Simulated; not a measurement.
# C6H7Br: results and run times by method

C6H7Br (SMILES C=CC=C(Br)C=C) has 14 atoms, and is taken here as neutral and with spin multiplicity 1. A run at the CCSD(T)/def2-SVP level (151 basis functions) took 28 s, on 2 threads of an Intel Xeon 6975P-C (Granite Rapids).

Neighbour distances: C–Br 1.92 Å, C–C 1.34 to 1.46 Å, C–H 1.09 to 1.10 Å. Single points, run with an electronic-structure code. Each one ran with 2 threads of an Intel Xeon 6975P-C (Granite Rapids).

| Method | Basis | Energy (hartree) | Correlation energy (hartree) | Wall time | Notes |
| --- | --- | --- | --- | --- | --- |
| MP2 | def2-TZVPP (332 functions) | −2804.96552 | −1.24224 | 16 s | 15 frozen orbitals |
| CCSD(T) | def2-SVP (151 functions) | −2804.27504 | −1.12249 | 28 s | 15 frozen orbitals |

No ratio is drawn from the two times, since the runs differ in settings.

Another geometry was used too. Neighbour distances: C–Br 1.91 Å, C–C 1.33 to 1.44 Å, C–H 1.08 Å. Single point, run with an electronic-structure code. Settings: def2-SVP (151 functions); no search from other starts. r²SCAN-D4 took 2.4 s on 2 threads of an Intel Xeon 6975P-C (Granite Rapids). Result: energy −2806.31695 hartree, HOMO–LUMO gap 3.24 eV.

The CCSD(T)/def2-SVP run was launched with `dft run input.yaml --threads 2 --pin off --max-ram 5220MiB --events-out events.jsonl --progress --plain --runs-dir runs`.

Times are wall-clock times, each measured once on a shared host, where other jobs can slow it. The times of the program are those of a development build of December 2026. Unless noted, its times include a search for a lower state from other starts. The results hold for the settings shown, and need not be converged.
